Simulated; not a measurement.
# What PBE and CCSD(T) cost for CH10OSi2

CH10OSi2 has 14 atoms, and is taken here as neutral and with spin multiplicity 1. A run at the CCSD(T)/def2-TZVPP level (286 basis functions) needed 1.7 min, on 8 threads of an Arm Neoverse V1.

Neighbour distances include: Si–Si 2.34 Å, C–O 1.41 Å, Si–H 1.49 Å, O–H 0.96 Å. No bond of normal length joins Si2H6 and CH4O, which come within 2.70 Å. The geometry need not be a minimum. Single points, computed with an electronic-structure code. Each one ran with 8 threads of an Arm Neoverse V1.

| Method | Basis | Energy (hartree) | Correlation energy (hartree) | HOMO–LUMO gap (eV) | Wall time | Notes |
| --- | --- | --- | --- | --- | --- | --- |
| BLYP-D4 | def2-TZVPP (286 functions) | −698.32608 | – | – | 3.7 s |  |
| PBE-D4 | def2-TZVPP (286 functions) | −697.91845 | – | – | 1.4 s |  |
| B97M-V | def2-TZVPP (286 functions) | −698.19566 | – | – | 6.0 s |  |
| r²SCAN-D4 | def2-TZVPP (286 functions) | −698.24535 | – | – | 2.6 s |  |
| HF | STO-3G (38 functions) | −688.23950 | – | – | 0.15 s |  |
| B3LYP-D4 | def2-TZVPP (286 functions) | −698.43880 | – | – | 1.7 s |  |
| PBE0-D4 | def2-TZVPP (286 functions) | −697.99039 | – | 8.15 | 1.9 s |  |
| ωB97M-V | def2-TZVPP (286 functions) | −698.24711 | – | – | 5.0 s |  |
| PBE-QIDH | def2-TZVPP (286 functions) | −697.79796 | – | – | 3.4 s | 12 frozen orbitals |
| MP2 | def2-QZVPP (554 functions) | −697.23261 | −0.74890 | – | 16 s | 12 frozen orbitals |
| RPA@PBE | def2-TZVPP (286 functions) | −697.66124 | −1.25920 | – | 3.3 s | 12 frozen orbitals |
| CCSD(T) | def2-TZVPP (286 functions) | −697.25132 | −0.79124 | – | 1.7 min | 12 frozen orbitals |

With matching settings and hardware, PBE-QIDH/def2-TZVPP took about 2.4 times as long as PBE-D4/def2-TZVPP, RPA@PBE/def2-TZVPP about 2.4 times and CCSD(T)/def2-TZVPP about 72 times. No ratio to PBE-D4/def2-TZVPP is drawn for MP2/def2-QZVPP, since the runs differ in settings.

The CCSD(T)/def2-TZVPP run was launched with `dft run in.yaml --threads 8 --pin off --events-out ev --progress --plain --max-ram 19148MiB`.

Each time is the wall time of a single run on a shared host, where other jobs can slow it. The program was a development build of December 2026, and later builds may differ in speed. Unless noted, its times include a search for a lower state from other starts. The results hold for the settings shown, and need not be converged.
